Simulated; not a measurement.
# The cost of calculations on Cu3F4

Cu3F4 has 7 atoms, and is taken here with a charge of +1 and with spin multiplicity 3, which need not be its ground state. A run at the PBE0-D4/def2-TZVP level (259 basis functions) finished in 33 s, on 4 threads of an Arm Neoverse V2. Every run below took under a minute.

Neighbour distances: Cu–Cu 2.49 to 2.52 Å, Cu–F 1.89 to 2.32 Å. Single points, run with an electronic-structure code. Settings: def2-TZVP (259 functions); unrestricted; no search from other starts. Hardware for each run: 4 threads of an Arm Neoverse V2.

| Method | Energy (hartree) | Wall time | Notes |
| --- | --- | --- | --- |
| PBE-D4 | −5319.84244 | 11 s | started from an earlier run |
| r²SCAN-D4 | −5320.75894 | 20 s | started from an earlier run |
| PBE0-D4 | −5319.80696 | 33 s |  |

No ratio to PBE-D4 is drawn for r²SCAN-D4 or PBE0-D4, because of different settings or a start from an earlier run.

The PBE0-D4 run was launched with `dft run in.yaml --threads 4 --pin off --events-out ev --progress --plain --max-ram 4787MiB`.

Each time is the wall time of a single run on a host shared with other jobs, which makes it rough. The program was a development build of December 2026, and later builds may differ in speed. The results hold for the settings shown, and need not be converged.
